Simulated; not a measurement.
# What PBE and r²SCAN cost for MnFeGe

The system is a crystal of composition MnFeGe. A run at the r²SCAN level (6 atoms, 12×12×8 k mesh) finished in 5.9 min, on 1 thread of an Intel Xeon 6975P-C (Granite Rapids).

Cell: 6 atoms, space group P6_3/mmc, edges of 4.097, 4.097 and 5.041 Å, angles of 90°, 90° and 120°, 12.21 Å³ per atom. Single points with forces, stress, bands on a path, DOS, Bader charges, populations and fields on a grid, run with an electronic-structure code. Settings: a 12×12×8 k mesh; spin-polarised. Each one ran with 1 thread of an Intel Xeon 6975P-C (Granite Rapids).
- PBE (plane waves to 420 eV with PAW; started from an earlier run): 1.7 min; no gap, pressure 0.0 GPa, net moment 5.45 μB
- r²SCAN (plane waves to 500 eV with PAW): 5.9 min; no gap, pressure 11.6 GPa, net moment 10.83 μB

No ratio is drawn from the two times, since the runs differ in settings.

The r²SCAN run was launched with `dft run input.yaml --threads 1 --pin off --max-ram 2560MiB --backend cpu --events-out ev --progress --plain --runs-dir out`.

Times are wall-clock times, each measured once on a shared host, where other jobs can slow it. The program was a development build of December 2026, and later builds may differ in speed. With spin, its times can include a search for a lower state. Some runs may not have reached the lowest state. The results hold for the settings shown, and need not be converged.
